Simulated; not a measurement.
# How long does CCSD(T) take for C2H5FGe?

C2H5FGe (SMILES C=[CH][GeH2][F]) has 9 atoms, and is taken here as neutral and with spin multiplicity 1. A run at the CCSD(T)/def2-SVP level (99 basis functions) needed 14 s, on 2 threads of an Intel Xeon at 2.5 GHz (Skylake/Cascade Lake). Every run below took under a minute.

Neighbour distances include: Ge–F 1.75 Å, Ge–C 1.93 Å, C–C 1.34 Å, Ge–H 1.54 Å. Single points, computed with an electronic-structure code. Hardware for each run: 2 threads of an Intel Xeon at 2.5 GHz (Skylake/Cascade Lake).

| Method | Basis | Energy (hartree) | Correlation energy (hartree) | Wall time | Notes |
| --- | --- | --- | --- | --- | --- |
| MP2 | def2-TZVPP (211 functions) | −2254.37134 | −0.83213 | 9.9 s | 12 frozen orbitals |
| CCSD(T) | def2-SVP (99 functions) | −2253.79022 | −0.73222 | 14 s | 12 frozen orbitals |

No ratio is drawn from the two times, since the runs differ in settings.

Another geometry was used too. Neighbour distances include: Ge–F 1.75 Å, Ge–C 1.95 Å, C–C 1.32 Å, Ge–H 1.51 Å. Single point, computed with an electronic-structure code. Settings: def2-SVP (99 functions); no search from other starts. r²SCAN-D4 took 2.8 s on 2 threads of an Intel Xeon at 2.5 GHz (Skylake/Cascade Lake). Result: energy −2255.56638 hartree.

The CCSD(T)/def2-SVP run was launched with `dft run input.yaml --threads 2 --pin off --max-ram 4350MiB --events-out events.jsonl --progress --plain --runs-dir runs`.

Each time is the wall time of a single run on a shared host, where other jobs can slow it. The times of the program are those of a development build of December 2026. Unless noted, its times include a search for a lower state from other starts. Results belong to these settings; their convergence is not shown here.
